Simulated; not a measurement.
# What r²SCAN and CCSD(T) cost for C5H8BCl

C5H8BCl (SMILES CC#CB(Cl)CC) has 15 atoms, and is taken here as neutral and with spin multiplicity 1. A run at the CCSD(T)/def2-SVP level (142 basis functions) took 26 s, on 4 threads of an Arm Neoverse V1. Every run below took under a minute.

Neighbour distances: B–Cl 1.78 Å, C–C 1.22 to 1.53 Å, B–C 1.51 to 1.57 Å, C–H 1.10 to 1.11 Å. Single points, run with an electronic-structure code. Each one ran with 4 threads of an Arm Neoverse V1.

| Method | Basis | Energy (hartree) | Correlation energy (hartree) | Wall time | Notes |
| --- | --- | --- | --- | --- | --- |
| MP2 | def2-TZVPP (340 functions) | −679.39154 | −1.10560 | 8.4 s | 11 frozen orbitals |
| CCSD(T) | def2-SVP (142 functions) | −678.88355 | −0.99044 | 26 s | 11 frozen orbitals |

No ratio is drawn from the two times, since the runs differ in settings.

Another geometry was used too. Neighbour distances: B–Cl 1.72 Å, C–C 1.21 to 1.53 Å, B–C 1.50 to 1.59 Å, C–H 1.09 Å. Single point, run with an electronic-structure code. Settings: def2-SVP (142 functions); no search from other starts. r²SCAN-D4 took 1.8 s on 4 threads of an Arm Neoverse V1. Result: energy −679.92799 hartree.

The CCSD(T)/def2-SVP run was launched with `dft run input.yaml --threads 4 --pin off --max-ram 7830MiB --events-out events.jsonl --progress --plain --runs-dir runs`.

Each time is the wall time of a single run on a shared host, where other jobs can slow it. The times of the program are those of a development build of December 2026. Unless noted, its times include a search for a lower state from other starts. Results belong to these settings; their convergence is not shown here.
